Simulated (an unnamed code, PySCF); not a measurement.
# The cost of calculations on C5H6Si

C5H6Si (SMILES C#CC1=CC[SiH2]1) has 12 atoms, and is taken here as neutral and with spin multiplicity 1. A run at the CCSD(T)/def2-SVP level (118 basis functions) finished in 15 s in the unnamed code, on 2 threads of an Intel Xeon at 2.7 GHz.

Neighbour distances: Si–C 1.89 to 1.92 Å, C–C 1.23 to 1.52 Å, Si–H 1.51 Å, C–H 1.08 to 1.11 Å. Single points, computed with the unnamed code. Each run used 2 threads of an Intel Xeon at 2.7 GHz.

| Method | Basis | Energy (hartree) | Correlation energy (hartree) | Wall time | Notes |
| --- | --- | --- | --- | --- | --- |
| MP2 | def2-TZVPP (281 functions) | −482.63873 | −0.90244 | 12 s | 10 frozen orbitals |
| CCSD(T) | def2-SVP (118 functions) | −482.24872 | −0.82738 | 15 s | 10 frozen orbitals |

No cost ratio is given, since the runs differ in settings.

Another geometry was used too. Neighbour distances: Si–C 1.90 to 1.93 Å, C–C 1.20 to 1.50 Å, Si–H 1.46 Å, C–H 1.05 to 1.09 Å. NMR calculation with field gradients and fields on a grid, run with PySCF 2.14.0 (with in-house routines). Settings: pcSseg-1 (139 functions); density fitting; PBE0. Result: mean C shielding 87.4 ppm, mean H shielding 27.67 ppm, HOMO–LUMO gap 6.03 eV.

Neighbour distances: Si–C 1.90 to 1.93 Å, C–C 1.20 to 1.50 Å, Si–H 1.46 Å, C–H 1.05 to 1.09 Å. Single point, run with the unnamed code. Settings: def2-SVP (118 functions); no search from other starts. r²SCAN-D4 took 2.3 s on 2 threads of an Intel Xeon at 2.7 GHz. Result: energy −483.13835 hartree.

The CCSD(T)/def2-SVP run was launched with `dft run input.yaml --threads 2 --pin off --max-ram 4350MiB --events-out events.jsonl --progress --plain --runs-dir runs`.

Each time is the wall time of a single run on a host shared with other jobs, which makes it rough. The unnamed code was a development build of December 2026, and later builds may differ in speed. Unless noted, its times include a search for a lower state from other starts. Results belong to these settings; their convergence is not shown here.
